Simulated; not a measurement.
# The cost of calculations on SnGeH6O2

SnGeH6O2 has 10 atoms, and is taken here as neutral and with spin multiplicity 1. A run at the r²SCAN-D4/def2-SVP level (116 basis functions) finished in 2.4 s, on 2 threads of an Arm Neoverse V1. Every run below took under ten seconds.

Neighbour distances: Sn–O 2.50 Å, Ge–O 1.78 to 1.81 Å, Sn–H 1.81 to 1.82 Å, O–H 0.95 to 0.96 Å. No bond of normal length joins SnGeH4O2, H and H, which come within 0.80 Å. Single points, computed with an electronic-structure code. Each run used 2 threads of an Arm Neoverse V1.

| Method | Basis | Energy (hartree) | Wall time | Notes |
| --- | --- | --- | --- | --- |
| r²SCAN-D4 | def2-SVP (116 functions) | −2444.95634 | 2.4 s | no search from other starts; core potential |
| HF | STO-3G (61 functions) | −8166.11057 | 0.66 s |  |

No cost ratio is given, since the runs differ in settings.

The r²SCAN-D4/def2-SVP run was launched with `dft run input.yaml --threads 2 --pin off --max-ram 4350MiB --events-out events.jsonl --progress --plain --runs-dir runs`.

Each time is the wall time of a single run on a host shared with other jobs, which makes it rough. The times of the program are those of a development build of December 2026. Unless noted, its times include a search for a lower state from other starts. Results belong to these settings; their convergence is not shown here.
